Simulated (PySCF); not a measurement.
# How long does PBE0 take for C4H7N2?

C4H7N2 (SMILES CC1=CN=C[NH2+]1) has 13 atoms, and is taken here with a charge of +1 and with spin multiplicity 1. A run at the PBE0-D3(BJ)/def2-TZVP level (228 basis functions) needed 12 s in PySCF, on 1 thread of an Arm Neoverse V1. Every run below took under a minute.

Neighbour distances: C–N 1.26 to 1.50 Å, C–C 1.35 to 1.48 Å, N–H 1.03 Å, C–H 1.09 to 1.10 Å. Single points, run with PySCF 2.14.0 (with in-house routines). Settings: def2-TZVP (228 functions); density fitting. Each one ran with 1 thread of an Arm Neoverse V1.
- BP86-D3(BJ): 24 s; energy −265.95335 hartree, HOMO–LUMO gap 3.77 eV
- B97-2: 10 s; energy −265.84391 hartree, HOMO–LUMO gap 5.54 eV
- LC-ωPBE: 27 s; energy −265.75542 hartree, HOMO–LUMO gap 10.86 eV
- PBE0-D3(BJ): 12 s; energy −265.63295 hartree, HOMO–LUMO gap 5.85 eV

With matching settings and hardware, LC-ωPBE took about 1.1 times as long as BP86-D3(BJ). No ratio to BP86-D3(BJ) is drawn for PBE0-D3(BJ), because of possibly different loads on the hosts.

Each time is the wall time of a single run on a host shared with other jobs, which makes it rough. The results hold for the settings shown, and need not be converged.
